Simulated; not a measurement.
# The cost of calculations on C2H2P

C2H2P (SMILES [CH+]=C=P) has 5 atoms, and is taken here with a charge of +1 and with spin multiplicity 1. A run at the CCSD(T)/def2-TZVPP level (132 basis functions) finished in 26 s, on 1 thread of an AMD EPYC (Zen 3).

Neighbour distances: C–P 1.71 Å, C–C 1.22 Å, P–H 1.42 Å, C–H 1.06 Å. Single points, run with an electronic-structure code. Hardware for each run: 1 thread of an AMD EPYC (Zen 3).
- r²SCAN-D4 (def2-SVP, 56 functions; no search from other starts): 2.3 s; energy −418.08731 hartree, HOMO–LUMO gap 1.71 eV
- HF (STO-3G, 21 functions): 0.34 s; energy −412.54178 hartree

No cost ratio is given, since the runs differ in settings.

Another geometry was used too. Neighbour distances: C–P 1.69 Å, C–C 1.23 Å, P–H 1.44 Å, C–H 1.09 Å. Single point, computed with an electronic-structure code. Settings: def2-TZVPP (132 functions). CCSD(T) (7 frozen orbitals) took 26 s on 1 thread of an AMD EPYC (Zen 3). Result: energy −417.74480 hartree, correlation energy −0.46693 hartree.

The CCSD(T)/def2-TZVPP run was launched with `dft run input.yaml --threads 1 --pin off --max-ram 2610MiB --events-out events.jsonl --progress --plain --runs-dir runs`.

Times are wall-clock times, each measured once on a shared host, where other jobs can slow it. The times of the program are those of a development build of December 2026. Unless noted, its times include a search for a lower state from other starts. The results hold for the settings shown, and need not be converged.
